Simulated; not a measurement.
# C2H6Cl2Ge: results and run times by method

C2H6Cl2Ge (SMILES [CH3][Ge]([CH3])([Cl])[Cl]) has 11 atoms, and is taken here as neutral and with spin multiplicity 3, which need not be its ground state. A run at the PBE0-DH/def2-TZVPD level (274 basis functions) took 88 s, on 4 threads of an Arm Neoverse V1.

Neighbour distances: Ge–Cl 2.16 Å, Ge–C 1.93 Å, C–H 1.09 Å. Single point with forces, computed with an electronic-structure code. Settings: pcseg-2 (255 functions); restricted open-shell; no search from other starts. B3LYP5 took 12 s on 4 threads of an Arm Neoverse V1. Result: energy −3076.98253 hartree, dipole 3.08 D.

Another geometry was used too. Neighbour distances: Ge–Cl 2.10 to 2.31 Å, Ge–C 1.79 to 1.84 Å, C–H 1.10 to 1.25 Å. The geometry need not be a minimum. Single point, computed with an electronic-structure code. Settings: def2-TZVPD (274 functions); unrestricted. PBE0-DH (21 frozen orbitals) took 88 s on 4 threads of an Arm Neoverse V1. Result: energy −3076.32287 hartree.

The PBE0-DH/def2-TZVPD run was launched with `dft run in.yaml --threads 4 --pin off --events-out ev --progress --plain --max-ram 11315MiB`.

Times are wall-clock times, each measured once on a shared host, where other jobs can slow it. The program was a development build of December 2026, and later builds may differ in speed. Unless noted, its times include a search for a lower state from other starts. Results belong to these settings; their convergence is not shown here.
